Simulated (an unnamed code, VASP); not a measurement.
# Ga2SeS at 2 levels of theory: results, times and hardware

The system is a crystal of composition Ga2SeS. A relaxation of cell and atoms at the r²SCAN+rVV10 level (8 atoms, 12×12×2 k mesh) took 51 s in the unnamed code, on 4 threads of an Arm Neoverse V1.

Starting cell: 8 atoms, space group P6_3/mmc, edges of 3.720, 3.720 and 12.607 Å, angles of 90°, 90° and 120°, 18.88 Å³ per atom. Relaxation of cell and atoms, run with the unnamed code. Settings: plane waves to 500 eV with PAW; a 12×12×2 k mesh; no spin polarisation. r²SCAN+rVV10 took 51 s on 4 threads of an Arm Neoverse V1. Result: relaxed volume 18.97 Å³/atom, no gap.

The cell is the same as at the start above. Single point with forces and stress, run with VASP 6.6.1. Settings: plane waves to 500 eV with PAW (Ga_d, S, Se); a 6×6×2 k mesh; no spin polarisation; PBEsol. Result: no gap, pressure 0.1 GPa.

The r²SCAN+rVV10 run was launched with `dft run input.yaml --threads 4 --pin off --max-ram 4608MiB --backend cpu --events-out ev --progress --plain --runs-dir out`.

Each time is the wall time of a single run on a shared host, where other jobs can slow it. The unnamed code was a development build of December 2026, and later builds may differ in speed. The results hold for the settings shown, and need not be converged.
